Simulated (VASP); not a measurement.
# What PBE and r²SCAN cost for FeBr4

The system is a crystal of composition FeBr4. A run at the r²SCAN level (5 atoms, 6×6×6 k mesh) finished in 11 min in VASP, with 1 MPI rank on an Intel Xeon.

Cell: 5 atoms, space group P-43m, edges of 5.784 Å, angles of 90°, 38.70 Å³ per atom. Single points with forces, stress, populations and fields on a grid, run with VASP 6.6.1. Settings: a 6×6×6 k mesh; spin-polarised.

| Method | Basis | Gap (eV) | Pressure (GPa) | Largest force (eV/Å) | Net moment (μB) | Wall time | Hardware |
| --- | --- | --- | --- | --- | --- | --- | --- |
| PBE | PAW (Br, Fe), 520 eV | none | 0.0 | 0.013 | 4.00 | 4.0 min | 1 MPI rank, AMD EPYC (Zen 5) |
| r²SCAN | PAW (Br, Fe), 660 eV | none | −0.4 | 0.077 | 4.00 | 11 min | 1 MPI rank, Intel Xeon |

No ratio is drawn from the two times, since the runs differ in hardware and settings. The time of r²SCAN includes a first step with PBE, which took 3.7 min.

Each step of the r²SCAN run was launched with `mpirun -np 1 vasp_std > vasp.out`.

Each time is the wall time of a single run on a shared host, where other jobs can slow it. The results hold for the settings shown, and need not be converged.
